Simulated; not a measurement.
# What PBE and CCSD(T) cost for C3H6SiTe

C3H6SiTe (SMILES [SiH3]CC1=C[Te]1) has 11 atoms, and is taken here as neutral and with spin multiplicity 1. A run at the CCSD(T)/def2-TZVPP level (269 basis functions) finished in 9.3 min, on 4 threads of an Arm Neoverse N1.

Neighbour distances include: C–Te 2.17 to 2.20 Å, Si–C 1.90 Å, C–C 1.27 to 1.45 Å, Si–H 1.48 to 1.49 Å. Single points, run with an electronic-structure code. Settings: core potential. Each one ran with 4 threads of an Arm Neoverse N1.

| Method | Basis | Energy (hartree) | Correlation energy (hartree) | HOMO–LUMO gap (eV) | Dipole (D) | Wall time | Notes |
| --- | --- | --- | --- | --- | --- | --- | --- |
| PBE-D4 | def2-TZVPP (269 functions) | −675.10912 | – | 2.41 | 2.46 | 6.0 s | also forces |
| r²SCAN-D4 | def2-TZVPP (269 functions) | −675.42261 | – | 2.73 | 2.67 | 11 s | also forces |
| B3LYP-D4 | def2-TZVPP (269 functions) | −675.54909 | – | 3.81 | 2.49 | 11 s | also forces |
| PBE0-D4 | def2-TZVPP (269 functions) | −675.16606 | – | 4.22 | – | 7.5 s |  |
| ωB97X-V | def2-TZVPP (269 functions) | −675.31672 | – | 8.40 | – | 18 s |  |
| B2PLYP | def2-TZVPP (269 functions) | −675.01004 | – | – | – | 15 s | 12 frozen orbitals |
| MP2 | def2-QZVPP (503 functions) | −674.29225 | −1.28028 | – | – | 58 s | 12 frozen orbitals |
| CCSD(T) | def2-TZVPP (269 functions) | −674.12726 | −1.13143 | – | – | 9.3 min | 12 frozen orbitals |

On like hardware and at like settings, r²SCAN-D4/def2-TZVPP took about 1.8 times as long as PBE-D4/def2-TZVPP, and B3LYP-D4/def2-TZVPP about 1.8 times. No ratio to PBE-D4/def2-TZVPP is drawn for the other higher levels, since the runs differ in settings.

The CCSD(T)/def2-TZVPP run was launched with `dft run in.yaml --threads 4 --pin off --events-out ev --progress --plain --max-ram 10444MiB`.

Times are wall-clock times, each measured once on a shared host, where other jobs can slow it. The times of the program are those of a development build of December 2026. Unless noted, its times include a search for a lower state from other starts. Results belong to these settings; their convergence is not shown here.
